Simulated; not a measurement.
# How long does CCSD(T) take for C3H6B2N2?

C3H6B2N2 (SMILES Bc1nc[nH]c1B) has 13 atoms, and is taken here as neutral and with spin multiplicity 1. A run at the CCSD(T)/def2-SVP level (128 basis functions) needed 8.4 s, on 2 threads of an Intel Xeon 6975P-C (Granite Rapids). Every run below took under ten seconds.

Neighbour distances include: C–N 1.32 to 1.38 Å, C–C 1.42 Å, B–C 1.53 to 1.54 Å, N–H 1.01 Å. Single points, run with an electronic-structure code. Each run used 2 threads of an Intel Xeon 6975P-C (Granite Rapids).
- MP2 (def2-TZVPP, 301 functions; 7 frozen orbitals): 8.4 s; energy −276.50714 hartree, correlation energy −1.06772 hartree
- CCSD(T) (def2-SVP, 128 functions; 7 frozen orbitals): 8.4 s; energy −276.09202 hartree, correlation energy −0.95879 hartree

No cost ratio is given, since the runs differ in settings.

Another geometry was used too. Neighbour distances include: C–N 1.30 to 1.37 Å, C–C 1.41 Å, B–C 1.52 to 1.54 Å, N–H 1.01 Å. Single point, computed with an electronic-structure code. Settings: def2-SVP (128 functions); no search from other starts. r²SCAN-D4 took 1.2 s on 2 threads of an Intel Xeon 6975P-C (Granite Rapids). Result: energy −276.72970 hartree, HOMO–LUMO gap 3.40 eV.

The CCSD(T)/def2-SVP run was launched with `dft run input.yaml --threads 2 --pin off --max-ram 5220MiB --events-out events.jsonl --progress --plain --runs-dir runs`.

Times are wall-clock times, each measured once on a shared host, where other jobs can slow it. The program was a development build of December 2026, and later builds may differ in speed. Unless noted, its times include a search for a lower state from other starts. The results hold for the settings shown, and need not be converged.
